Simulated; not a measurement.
# ZnH2Cl2 at 12 levels of theory: results, times and hardware

ZnH2Cl2 has 5 atoms, and is taken here as neutral and with spin multiplicity 1. A run at the CCSD(T)/def2-TZVPP level (176 basis functions) took 27 s, on 4 threads of an Arm Neoverse V2. Every run below took under a minute.

Neighbour distances: Zn–Cl 2.12 Å, Zn–H 1.53 Å, Cl–H 1.28 Å. No bond of normal length joins ZnHCl and HCl, which come within 2.92 Å. The geometry need not be a minimum. Single points, run with an electronic-structure code. Each one ran with 4 threads of an Arm Neoverse V2.

| Method | Basis | Energy (hartree) | Correlation energy (hartree) | HOMO–LUMO gap (eV) | Wall time | Notes |
| --- | --- | --- | --- | --- | --- | --- |
| LDA | def2-TZVPP (176 functions) | −2695.18579 | – | – | 0.70 s |  |
| PBE-D4 | def2-TZVPP (176 functions) | −2700.43130 | – | – | 1.0 s |  |
| B97M-V | def2-TZVPP (176 functions) | −2700.48500 | – | – | 5.5 s |  |
| r²SCAN-D4 | def2-TZVPP (176 functions) | −2701.00286 | – | – | 2.7 s |  |
| HF | STO-3G (38 functions) | −2667.55267 | – | – | 0.25 s |  |
| B3LYP-D4 | def2-TZVPP (176 functions) | −2701.16751 | – | – | 1.6 s |  |
| PBE0-D4 | def2-TZVPP (176 functions) | −2700.52548 | – | 8.07 | 1.8 s |  |
| ωB97M-V | def2-TZVPP (176 functions) | −2700.92784 | – | – | 5.0 s |  |
| B2PLYP | def2-TZVPP (176 functions) | −2700.53461 | – | – | 2.8 s | 19 frozen orbitals |
| MP2 | def2-QZVPP (300 functions) | −2699.09655 | −0.98258 | – | 7.0 s | 19 frozen orbitals |
| RPA@PBE | def2-TZVPP (176 functions) | −2699.29499 | −1.31179 | – | 2.3 s | 19 frozen orbitals |
| CCSD(T) | def2-TZVPP (176 functions) | −2698.97612 | −0.93000 | – | 27 s | 19 frozen orbitals |

With matching settings and hardware, B2PLYP/def2-TZVPP took about 2.8 times as long as PBE-D4/def2-TZVPP, RPA@PBE/def2-TZVPP about 2.3 times and CCSD(T)/def2-TZVPP about 27 times. No ratio to PBE-D4/def2-TZVPP is drawn for MP2/def2-QZVPP, since the runs differ in settings.

The CCSD(T)/def2-TZVPP run was launched with `dft run in.yaml --threads 4 --pin off --events-out ev --progress --plain --max-ram 9574MiB`.

Each time is the wall time of a single run on a shared host, where other jobs can slow it. The times of the program are those of a development build of December 2026. Unless noted, its times include a search for a lower state from other starts. Results belong to these settings; their convergence is not shown here.
